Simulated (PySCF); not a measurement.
How long does PBE0 take for C2H9N2PSi?

C2H9N2PSi (SMILES C=N[Si](C)(N)P) has 15 atoms, and is taken here as neutral and with spin multiplicity 1. An NMR calculation at the PBE0/pcSseg-1 level (161 basis functions) needed 38 s in PySCF, on 1 thread of an Arm Neoverse N1. Every run below took under a minute.

Neighbour distances include: Si–P 2.26 Å, Si–N 1.73 to 1.75 Å, Si–C 1.90 Å, C–N 1.25 Å. NMR calculation with field gradients, computed with PySCF 2.14.0 (with in-house routines). Settings: pcSseg-1 (161 functions); density fitting. PBE0 took 38 s on 1 thread of an Arm Neoverse N1. Result: mean C shielding 100.0 ppm, mean H shielding 29.35 ppm, HOMO–LUMO gap 5.95 eV.

Neighbour distances include: Si–P 2.26 Å, Si–N 1.73 to 1.75 Å, Si–C 1.90 Å, C–N 1.25 Å. NMR calculation, computed with PySCF 2.14.0 (with in-house routines). Settings: pcSseg-1 (161 functions); density fitting; continuum solvent, chloroform. CAM-B3LYP took 44 s on 1 thread of an Arm Neoverse N1. Result: mean C shielding 95.6 ppm, mean H shielding 29.34 ppm, HOMO–LUMO gap 8.58 eV.

Each time is the wall time of a single run on a shared host, where other jobs can slow it. The results hold for the settings shown, and need not be converged.
